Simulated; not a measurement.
# SnPNH3 at 2 levels of theory: results, times and hardware

SnPNH3 (SMILES [NH]1[PH2][Sn]1) has 6 atoms, and is taken here as neutral and with spin multiplicity 2. A run at the r²SCAN-D4/def2-SVP level (73 basis functions) needed 4.8 s, on 1 thread of an Arm Neoverse V2.

Neighbour distances include: Sn–P 2.46 Å, Sn–N 2.24 Å, P–N 1.66 Å, P–H 1.39 to 1.40 Å. Single points, computed with an electronic-structure code. Settings: unrestricted. Each one ran with 1 thread of an Arm Neoverse V2.

| Method | Basis | Energy (hartree) | Wall time | Notes |
| --- | --- | --- | --- | --- |
| r²SCAN-D4 | def2-SVP (73 functions) | −612.03909 | 4.8 s | no search from other starts; core potential |
| HF | STO-3G (44 functions) | −6355.59315 | 0.88 s |  |

No ratio is drawn from the two times, since the runs differ in settings.

The r²SCAN-D4/def2-SVP run was launched with `dft run input.yaml --threads 1 --pin off --max-ram 2610MiB --events-out events.jsonl --progress --plain --runs-dir runs`.

Each time is the wall time of a single run on a host shared with other jobs, which makes it rough. The program was a development build of December 2026, and later builds may differ in speed. Unless noted, its times include a search for a lower state from other starts. The results hold for the settings shown, and need not be converged.
